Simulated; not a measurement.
# Timings for Mg6O5: PBE, PBE0 and more

Mg6O5 has 11 atoms, and is taken here as neutral and with spin multiplicity 1. A run at the PBE0-D4/def2-TZVP level (347 basis functions) needed 21 s, on 4 threads of an Arm Neoverse V2, building on an earlier run. Every run below took under a minute.

Neighbour distances: Mg–Mg 2.71 to 3.32 Å, Mg–O 1.93 to 2.15 Å, O–O 1.51 Å. Single points, run with an electronic-structure code. Settings: def2-TZVP (347 functions); no search from other starts; started from an earlier run. Each one ran with 4 threads of an Arm Neoverse V2.

| Method | Energy (hartree) | HOMO–LUMO gap (eV) | Dipole (D) | Wall time | Notes |
| --- | --- | --- | --- | --- | --- |
| PBE-D4 | −1575.98310 | 1.02 | 1.81 | 11 s | also forces |
| r²SCAN-D4 | −1576.76351 | 1.26 | – | 21 s |  |
| PBE0-D4 | −1576.05367 | 2.28 | – | 21 s |  |

No ratio to PBE-D4 is drawn for r²SCAN-D4 or PBE0-D4, since the runs differ in settings.

The PBE0-D4 run was launched with `dft run in.yaml --threads 4 --pin off --events-out ev --progress --plain --max-ram 6963MiB`.

Times are wall-clock times, each measured once on a shared host, where other jobs can slow it. The times of the program are those of a development build of December 2026. The results hold for the settings shown, and need not be converged.
